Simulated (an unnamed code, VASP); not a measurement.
# The cost of calculations on YbNiCu4

The system is a crystal of composition YbNiCu4. A run at the r²SCAN+rVV10 level (6 atoms, 8×8×8 k mesh) needed 22 min in VASP, with 1 MPI rank on an Intel Xeon Platinum 8259CL (Cascade Lake).

Starting cell: 6 atoms, space group F-43m, edges of 4.891 Å, angles of 60°, 13.79 Å³ per atom. Relaxations of cell and atoms, run with the unnamed code. Settings: plane waves to 420 eV with PAW; an 8×8×8 k mesh; no spin polarisation. Each run used 8 threads of an Arm Neoverse V1.

| Method | Relaxed volume (Å³/atom) | Gap (eV) |
| --- | --- | --- |
| PBE | 14.29 | none |
| PBEsol | 13.46 | none |

Another cell: 6 atoms, space group F-43m, edges of 4.855 Å, angles of 60°, 13.48 Å³ per atom. Single point with forces and stress, computed with VASP 6.6.1. Settings: plane waves to 520 eV with PAW (Cu, Ni, Yb); an 8×8×8 k mesh; no spin polarisation. r²SCAN+rVV10 took 22 min with 1 MPI rank on an Intel Xeon Platinum 8259CL (Cascade Lake). Result: no gap, pressure 1.1 GPa.

The time of r²SCAN+rVV10 includes a first step with PBE, which took 8.1 min. A busy host probably lengthened the run of r²SCAN+rVV10.

Each step of the r²SCAN+rVV10 run was launched with `mpirun -np 1 vasp_std > vasp.out`.

Each time is the wall time of a single run on a shared host, where other jobs can slow it. The results hold for the settings shown, and need not be converged.
